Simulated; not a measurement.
# The cost of calculations on SiH5O3F

SiH5O3F has 10 atoms, and is taken here as neutral and with spin multiplicity 1. A run at the CCSD(T)/def2-TZVPP level (236 basis functions) took 2.1 min, on 4 threads of an Arm Neoverse V2. Every run below took under five minutes.

Neighbour distances: Si–O 1.63 Å, Si–H 1.49 Å, F–H 0.93 Å, O–H 0.96 Å. No bond of normal length joins SiH4O3 and HF, which come within 1.88 Å. The geometry need not be a minimum. Single points, run with an electronic-structure code. Each run used 4 threads of an Arm Neoverse V2.

| Method | Basis | Energy (hartree) | Correlation energy (hartree) | HOMO–LUMO gap (eV) | Wall time | Notes |
| --- | --- | --- | --- | --- | --- | --- |
| LDA | def2-TZVPP (236 functions) | −614.91365 | – | – | 0.85 s |  |
| PBE-D4 | def2-TZVPP (236 functions) | −617.85891 | – | – | 1.4 s |  |
| B97M-V | def2-TZVPP (236 functions) | −618.16075 | – | – | 6.0 s |  |
| r²SCAN-D4 | def2-TZVPP (236 functions) | −618.16889 | – | – | 2.9 s |  |
| HF | STO-3G (34 functions) | −608.06406 | – | – | 0.10 s |  |
| B3LYP-D4 | def2-TZVPP (236 functions) | −618.37874 | – | – | 1.8 s |  |
| PBE0-D4 | def2-TZVPP (236 functions) | −617.88780 | – | 9.97 | 1.9 s |  |
| ωB97M-V | def2-TZVPP (236 functions) | −618.23033 | – | – | 5.5 s |  |
| B2PLYP | def2-TZVPP (236 functions) | −618.03164 | – | – | 3.4 s | 9 frozen orbitals |
| MP2 | def2-QZVPP (448 functions) | −617.44495 | −1.21330 | – | 14 s | 9 frozen orbitals |
| RPA@PBE | def2-TZVPP (236 functions) | −617.85569 | −1.71150 | – | 3.9 s | 9 frozen orbitals |
| CCSD(T) | def2-TZVPP (236 functions) | −617.37634 | −1.17019 | – | 2.1 min | 9 frozen orbitals |

On like hardware and at like settings, B2PLYP/def2-TZVPP took about 2.5 times as long as PBE-D4/def2-TZVPP, RPA@PBE/def2-TZVPP about 2.9 times and CCSD(T)/def2-TZVPP about 94 times. No ratio to PBE-D4/def2-TZVPP is drawn for MP2/def2-QZVPP, since the runs differ in settings.

The CCSD(T)/def2-TZVPP run was launched with `dft run in.yaml --threads 4 --pin off --events-out ev --progress --plain --max-ram 9574MiB`.

Each time is the wall time of a single run on a host shared with other jobs, which makes it rough. The program was a development build of December 2026, and later builds may differ in speed. Unless noted, its times include a search for a lower state from other starts. The results hold for the settings shown, and need not be converged.
